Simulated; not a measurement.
# How long does CCSD(T) take for AgPH3Cl?

AgPH3Cl has 6 atoms, and is taken here as neutral and with spin multiplicity 1. A run at the CCSD(T)/def2-TZVPP level (182 basis functions) took 41 s, on 4 threads of an Arm Neoverse V2, building on an earlier run.

Neighbour distances: Ag–Cl 2.28 Å, Ag–P 2.31 Å, P–H 1.41 Å. Single points, run with an electronic-structure code. Settings: no search from other starts; core potential; started from an earlier run. Each one ran with 4 threads of an Arm Neoverse V2.

| Method | Basis | Energy (hartree) | Correlation energy (hartree) | HOMO–LUMO gap (eV) | Dipole (D) | Wall time | Notes |
| --- | --- | --- | --- | --- | --- | --- | --- |
| LDA | def2-TZVP (132 functions) | −947.40685 | – | 4.10 | – | 0.45 s |  |
| PBE-D4 | def2-TZVP (132 functions) | −950.10075 | – | 4.08 | – | 0.75 s |  |
| B97M-V | def2-TZVP (132 functions) | −950.21599 | – | 4.43 | – | 4.0 s |  |
| r²SCAN-D4 | def2-TZVP (132 functions) | −950.43074 | – | 4.54 | 8.21 | 2.0 s | also forces |
| HF | def2-TZVP (132 functions) | −948.17791 | – | 11.58 | – | 0.50 s |  |
| B3LYP-D4 | def2-TZVP (132 functions) | −950.53427 | – | 5.62 | – | 0.95 s |  |
| HSE06-D4 | def2-TZVP (132 functions) | −950.13285 | – | 5.30 | – | 1.0 s |  |
| PBE0-D4 | def2-TZVP (132 functions) | −950.14915 | – | 6.07 | – | 0.90 s |  |
| MP2 | def2-TZVP (132 functions) | −949.02487 | −0.84696 | – | – | 0.60 s | 10 frozen orbitals |
| RPA@PBE | def2-TZVP (132 functions) | −949.37987 | −1.25578 | – | – | 1.6 s | 10 frozen orbitals |
| CCSD(T) | def2-TZVPP (182 functions) | −949.27246 | −1.09250 | – | – | 41 s | 10 frozen orbitals |

No ratio to PBE-D4/def2-TZVP is drawn for the higher levels, because of different settings or a start from an earlier run.

The CCSD(T)/def2-TZVPP run was launched with `dft run in.yaml --threads 4 --pin off --events-out ev --progress --plain --max-ram 3916MiB`.

Each time is the wall time of a single run on a host shared with other jobs, which makes it rough. The times of the program are those of a development build of December 2026. The results hold for the settings shown, and need not be converged.
